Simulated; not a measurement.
Cs2GeF6: results and run times by method

The system is a crystal of composition Cs2GeF6. A run at the HSE06 level (9 atoms, 4×4×4 k mesh) took 49 s, on one NVIDIA H100 GPU and 2 threads of an AMD EPYC 7R13 (Zen 3). Every run below took under a minute.

Cell: 9 atoms, space group Fm-3m, edges of 6.349 Å, angles of 60°, 20.11 Å³ per atom. Single points with forces, stress and bands on a path, run with an electronic-structure code. Settings: no spin polarisation.

Method  Basis        k mesh  Gap (eV)  Pressure (GPa)  Largest force (eV/Å)  Wall time  Hardware                                            Notes
PBE     PAW, 420 eV  6×6×6   6.48      3.2             0.624                 6.6 s      2 threads, AMD EPYC 7R13 (Zen 3)
r²SCAN  PAW, 500 eV  6×6×6   7.37      0.0             0.001                 7.1 s      2 threads, AMD EPYC 7R13 (Zen 3)
HSE06   PAW, 420 eV  4×4×4   8.75      0.5             0.095                 49 s       1 × NVIDIA H100 + 2 threads, AMD EPYC 7R13 (Zen 3)  also fields on a grid
PBE0    PAW, 420 eV  4×4×4   9.52      0.5             0.092                 46 s       1 × NVIDIA H100 + 2 threads, AMD EPYC 7R13 (Zen 3)  also fields on a grid

No ratio to PBE is drawn for r²SCAN, HSE06 or PBE0, since the runs differ in hardware or settings.

Starting cell: 9 atoms, space group Fm-3m, edges of 6.509 Å, angles of 60°, 21.67 Å³ per atom. Relaxation of cell and atoms, run with an electronic-structure code. Further output: fields on a grid. Settings: plane waves to 500 eV with PAW; a 4×4×4 k mesh; no spin polarisation. r²SCAN took 17 s on 2 threads of an AMD EPYC 7R13 (Zen 3). Result: relaxed volume 20.11 Å³/atom, gap 7.37 eV.

The r²SCAN (relaxation) run was launched with:
    dft run input.yaml --threads 2 --pin off --max-ram 20275MiB --backend cpu --events-out ev --progress --plain --runs-dir out

Times are wall-clock times, each measured once on a shared host, where other jobs can slow it. Other jobs may have used the GPU too. The program was a development build of December 2026, and later builds may differ in speed. Gaps are read on the k mesh, which can miss the band edges. The results hold for the settings shown, and need not be converged.
